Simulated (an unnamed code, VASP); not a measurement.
# How long does HSE06 take for B31N32?

The system is a supercell of composition B31N32 with a charge of +1 per cell. A run at the HSE06 level (63 atoms, 1×1×1 shifted k mesh) finished in 42 s in the unnamed code, on one NVIDIA H100 GPU and 2 threads of an AMD EPYC 7R13 (Zen 3).

Cell: 63 atoms, edges of 7.212 Å, angles of 90°, 5.95 Å³ per atom. Single point with forces, populations and analysis of states, computed with the unnamed code. Settings: plane waves to 420 eV with PAW; a 1×1×1 shifted k mesh; no spin polarisation; symmetry off. HSE06 took 42 s on one NVIDIA H100 GPU and 2 threads of an AMD EPYC 7R13 (Zen 3). Result: gap 0.62 eV, largest force 0.347 eV/Å.

At one k point in this cell, the results of HSE06 may be off.

The cell is the same as above. Single point with forces and stress, computed with VASP 6.6.1. Settings: plane waves to 520 eV with PAW (B, N); a 1×1×1 shifted k mesh; no spin polarisation; symmetry off; PBEsol. Result: largest force 1.002 eV/Å.

The forces show that the atoms are well away from equilibrium.

The HSE06 run was launched with `dft run in.yaml --threads 2 --pin off --max-ram 20900MiB --runs-dir r --events-out ev --progress --plain --backend cuda --devices 0, --max-vram 18GiB`.

Times are wall-clock times, each measured once on a shared host, where other jobs can slow it. Other jobs may have used the GPU too. The times of the unnamed code are those of a development build of December 2026. Gaps lie between the cell's highest filled and lowest empty level on the k mesh. The 1×1×1 mesh is coarse, and a denser one would cost more. Results belong to these settings; their convergence is not shown here.
